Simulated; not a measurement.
# MgAlBH4: results and run times by method

MgAlBH4 (SMILES [BH2][AlH][MgH]) has 7 atoms, and is taken here as neutral and with spin multiplicity 1. A run at the CCSD(T)/def2-TZVPP level (161 basis functions) took 12 s, on 2 threads of an Intel Xeon at 2.3 GHz. Every run below took under a minute.

Neighbour distances include: Mg–Al 2.75 Å, Al–B 2.10 Å, Al–H 1.60 Å, Mg–H 1.72 Å. Single points, computed with an electronic-structure code. Settings: def2-TZVPP (161 functions). Each run used 2 threads of an Intel Xeon at 2.3 GHz.

| Method | Energy (hartree) | Correlation energy (hartree) | HOMO–LUMO gap (eV) | Wall time | Notes |
| --- | --- | --- | --- | --- | --- |
| PBE-D4 | −469.37690 | – | – | 1.8 s |  |
| r²SCAN-D4 | −469.60988 | – | – | 2.7 s |  |
| B3LYP-D4 | −469.75273 | – | – | 1.9 s |  |
| PBE0-D4 | −469.42912 | – | 3.87 | 1.8 s |  |
| ωB97M-V | −469.62787 | – | – | 5.5 s |  |
| CCSD(T) | −468.91591 | −0.43740 | – | 12 s | 7 frozen orbitals |

At the same numerical settings on the same kind of machine, r²SCAN-D4 took about 1.5 times as long as PBE-D4, ωB97M-V about 3.0 times and CCSD(T) about 6.6 times.

The CCSD(T) run was launched with `dft run in.yaml --threads 2 --pin off --events-out ev --progress --plain --max-ram 4352MiB`.

Times are wall-clock times, each measured once on a shared host, where other jobs can slow it. The times of the program are those of a development build of December 2026. Unless noted, its times include a search for a lower state from other starts. The results hold for the settings shown, and need not be converged.
